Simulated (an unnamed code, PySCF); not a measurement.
# C6H5NO2 at 4 levels of theory: results, times and hardware

C6H5NO2 (SMILES N=Cc1cccoc1=O) has 14 atoms, and is taken here as neutral and with spin multiplicity 1. A run at the CCSD(T)/def2-SVP level (151 basis functions) finished in 54 s in the unnamed code, on 4 threads of an Arm Neoverse V2.

Neighbour distances include: C–O 1.20 to 1.40 Å, C–N 1.27 Å, C–C 1.36 to 1.48 Å, N–H 1.03 Å. Single points, computed with the unnamed code. Each one ran with 4 threads of an Arm Neoverse V2.

| Method | Basis | Energy (hartree) | Correlation energy (hartree) | Wall time | Notes |
| --- | --- | --- | --- | --- | --- |
| MP2 | def2-TZVPP (349 functions) | −436.01596 | −1.58731 | 13 s | 9 frozen orbitals |
| CCSD(T) | def2-SVP (151 functions) | −435.31221 | −1.38439 | 54 s | 9 frozen orbitals |

No cost ratio is given, since the runs differ in settings.

Another geometry was used too. Neighbour distances include: C–O 1.20 to 1.39 Å, C–N 1.26 Å, C–C 1.35 to 1.46 Å, N–H 1.02 Å. TDDFT calculation with polarisability and fields on a grid, run with PySCF 2.14.0 (with in-house routines). Settings: def2-SVPD (226 functions); density fitting; PBE0 (6 singlets and 2 triplets). Result: lowest singlet excitation 3.85 eV, HOMO–LUMO gap 4.58 eV.

Another geometry was used too. Neighbour distances include: C–O 1.20 to 1.39 Å, C–N 1.26 Å, C–C 1.35 to 1.47 Å, N–H 1.02 Å. Single point, computed with the unnamed code. Settings: def2-SVP (151 functions); no search from other starts. r²SCAN-D4 took 2.2 s on 4 threads of an Arm Neoverse V2. Result: energy −436.26008 hartree.

The CCSD(T)/def2-SVP run was launched with `dft run input.yaml --threads 4 --pin off --max-ram 7830MiB --events-out events.jsonl --progress --plain --runs-dir runs`.

Each time is the wall time of a single run on a host shared with other jobs, which makes it rough. The unnamed code was a development build of December 2026, and later builds may differ in speed. Unless noted, its times include a search for a lower state from other starts. The results hold for the settings shown, and need not be converged.
